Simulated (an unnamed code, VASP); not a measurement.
# What r²SCAN cost for C12H24

The system is a disordered cell of composition C12H24. A relaxation of the atoms at the r²SCAN level (36 atoms, 1×1×1 k mesh) took 5.0 min in the unnamed code, on 1 thread of an Intel Xeon Platinum 8375C (Ice Lake).

Starting cell: 36 atoms, edges of 7.622 Å, angles of 90°, 12.30 Å³ per atom. Relaxation of the atoms, run with the unnamed code. Settings: plane waves to 500 eV with PAW; a 1×1×1 k mesh; no spin polarisation. r²SCAN took 5.0 min on 1 thread of an Intel Xeon Platinum 8375C (Ice Lake). Result: gap 5.29 eV.

Another structure of this composition, at the start: 36 atoms, edges of 8.616 Å, angles of 90°, 17.77 Å³ per atom. Relaxation of the atoms, computed with VASP 6.6.1. Settings: plane waves to 520 eV with PAW (C, H); a 1×1×1 k mesh; no spin polarisation; LDA. Result: gap 4.77 eV.

The r²SCAN run was launched with `dft run input.yaml --threads 1 --pin off --max-ram 3072MiB --backend cpu --events-out ev --progress --plain --runs-dir out`.

Each time is the wall time of a single run on a host shared with other jobs, which makes it rough. The times of the unnamed code are those of a development build of December 2026. Gaps lie between the cell's highest filled and lowest empty level on the k mesh. The 1×1×1 mesh is coarse, and a denser one would cost more. The results hold for the settings shown, and need not be converged.
